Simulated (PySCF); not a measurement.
The cost of calculations on BiN3H9

BiN3H9 has 13 atoms, and is taken here with a charge of +3 and with spin multiplicity 1. A run at the TPSS level (113 basis functions) needed 8.9 s in PySCF, on 2 threads of an Arm Neoverse V2, building on an earlier run. Every run below took under ten seconds.

Neighbour distances: Bi–N 2.36 Å, N–H 1.04 Å. Single points with forces, computed with PySCF 2.14.0. Settings: Bi def2-SVP with ECP60, N def2-SVP, H def2-SVP (113 functions); density fitting; started from an earlier run. Each run used 2 threads of an Arm Neoverse V2.

Method  Energy (hartree)  HOMO–LUMO gap (eV)  Wall time
PBE     −382.83727        5.78                5.5 s
TPSS    −382.97858        5.94                8.9 s

No cost ratio is given, because of a start from an earlier run.

The TPSS run was launched with:
    OMP_NUM_THREADS=2 python run.py

Each time is the wall time of a single run on a shared host, where other jobs can slow it. Results belong to these settings; their convergence is not shown here.
